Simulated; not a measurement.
# What HF and r²SCAN cost for C4H7BrOS

C4H7BrOS (SMILES CCS(=O)C=CBr) has 14 atoms, and is taken here as neutral and with spin multiplicity 1. A run at the r²SCAN-D4/def2-SVP level (155 basis functions) finished in 2.5 s, on 4 threads of an Arm Neoverse V1.

Neighbour distances include: C–Br 1.89 Å, S–O 1.46 Å, C–S 1.82 to 1.86 Å, C–C 1.32 to 1.51 Å. Single points, run with an electronic-structure code. Each run used 4 threads of an Arm Neoverse V1.

| Method | Basis | Energy (hartree) | Wall time | Notes |
| --- | --- | --- | --- | --- |
| r²SCAN-D4 | def2-SVP (155 functions) | −3203.35174 | 2.5 s | no search from other starts |
| HF | STO-3G (59 functions) | −3165.16685 | 0.28 s |  |

No ratio is drawn from the two times, since the runs differ in settings.

The r²SCAN-D4/def2-SVP run was launched with `dft run input.yaml --threads 4 --pin off --max-ram 7830MiB --events-out events.jsonl --progress --plain --runs-dir runs`.

Each time is the wall time of a single run on a host shared with other jobs, which makes it rough. The program was a development build of December 2026, and later builds may differ in speed. Unless noted, its times include a search for a lower state from other starts. Results belong to these settings; their convergence is not shown here.
